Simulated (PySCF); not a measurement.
Timings for B3NH4O3: B97-D, PBE0 and more

B3NH4O3 (SMILES NB1OBOBO1) has 11 atoms, and is taken here as neutral and with spin multiplicity 1. An NMR calculation at the PBE0/pcSseg-1 level (139 basis functions) finished in 11 s in PySCF, on 1 thread of an Arm Neoverse V2.

Neighbour distances: B–O 1.36 to 1.39 Å, B–N 1.39 Å, N–H 1.01 Å, B–H 1.20 Å. NMR calculations, run with PySCF 2.14.0 (with in-house routines). Settings: pcSseg-1 (139 functions); density fitting. Hardware for each run: 1 thread of an Arm Neoverse V2.

Method    Mean H shielding (ppm)  HOMO–LUMO gap (eV)  Wall time
B97-D     28.07                   5.78                15 s
KT2       27.81                   5.71                15 s
LC-ωPBE   27.83                   13.28               18 s
PBE0      27.81                   8.07                11 s
mPW1PW91  27.87                   8.10                10 s

On like hardware and at like settings, PBE0 took about 0.73 times as long as B97-D. A ratio under one can come from fewer iterations or a quieter host.

Each time is the wall time of a single run on a host shared with other jobs, which makes it rough. Results belong to these settings; their convergence is not shown here.
